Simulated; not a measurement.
The cost of calculations on La36CuO54

The system is a supercell of composition La36CuO54 with a charge of +1 per cell. A run at the HSE06 level (91 atoms, 1×1×1 k mesh) needed 6.9 min, on 8 threads of an Intel Xeon Platinum 8259CL (Cascade Lake), building on an earlier run. Every run below took under ten minutes.

Cell: 91 atoms, edges of 11.822, 11.822 and 12.376 Å, angles of 90°, 90° and 120°, 16.46 Å³ per atom. Single points with forces, computed with an electronic-structure code. Settings: no spin polarisation. Each one ran with 8 threads of an Intel Xeon Platinum 8259CL (Cascade Lake).

Method  Basis                         k mesh         Gap (eV)  Largest force (eV/Å)  Wall time  Notes
PBE     PAW (an earlier set), 420 eV  2×2×2 shifted  3.14      0.043                 3.0 min    started from an earlier run; also populations and analysis of states
r²SCAN  PAW (an earlier set), 500 eV  1×1×1          3.45      0.128                 28 s
HSE06   PAW (an earlier set), 420 eV  1×1×1          4.87      0.183                 6.9 min    started from an earlier run; also populations and analysis of states

No ratio to PBE is drawn for r²SCAN or HSE06, since the runs differ in settings.

The HSE06 run was launched with:
    dft run input.yaml --threads 8 --pin off --max-ram 19783MiB --backend cpu --events-out ev --progress --plain --runs-dir out

Each time is the wall time of a single run on a shared host, where other jobs can slow it. The times of the program are those of a development build of December 2026. Gaps lie between the cell's highest filled and lowest empty level on the k mesh. Results belong to these settings; their convergence is not shown here.
